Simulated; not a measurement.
# C3H6BNSSi: results and run times by method

C3H6BNSSi (SMILES Bc1scnc1[SiH3]) has 13 atoms, and is taken here as neutral and with spin multiplicity 1. A run at the CCSD(T)/def2-SVP level (136 basis functions) took 9.6 s, on 2 threads of an Intel Xeon 6975P-C (Granite Rapids). Every run below took under ten seconds.

Neighbour distances include: C–S 1.72 to 1.75 Å, Si–C 1.90 Å, C–N 1.31 to 1.37 Å, C–C 1.40 Å. Single points, computed with an electronic-structure code. Hardware for each run: 2 threads of an Intel Xeon 6975P-C (Granite Rapids).
- MP2 (def2-TZVPP, 323 functions; 15 frozen orbitals): 9.6 s; energy −883.82682 hartree, correlation energy −1.06821 hartree
- CCSD(T) (def2-SVP, 136 functions; 15 frozen orbitals): 9.6 s; energy −883.25584 hartree, correlation energy −0.95941 hartree

No cost ratio is given, since the runs differ in settings.

Another geometry was used too. Neighbour distances include: C–S 1.72 to 1.75 Å, Si–C 1.89 Å, C–N 1.29 to 1.35 Å, C–C 1.38 Å. Single point, run with an electronic-structure code. Settings: def2-SVP (136 functions); no search from other starts. r²SCAN-D4 took 1.6 s on 2 threads of an Intel Xeon 6975P-C (Granite Rapids). Result: energy −884.65599 hartree, HOMO–LUMO gap 3.63 eV.

The CCSD(T)/def2-SVP run was launched with `dft run input.yaml --threads 2 --pin off --max-ram 5220MiB --events-out events.jsonl --progress --plain --runs-dir runs`.

Each time is the wall time of a single run on a host shared with other jobs, which makes it rough. The program was a development build of December 2026, and later builds may differ in speed. Unless noted, its times include a search for a lower state from other starts. The results hold for the settings shown, and need not be converged.
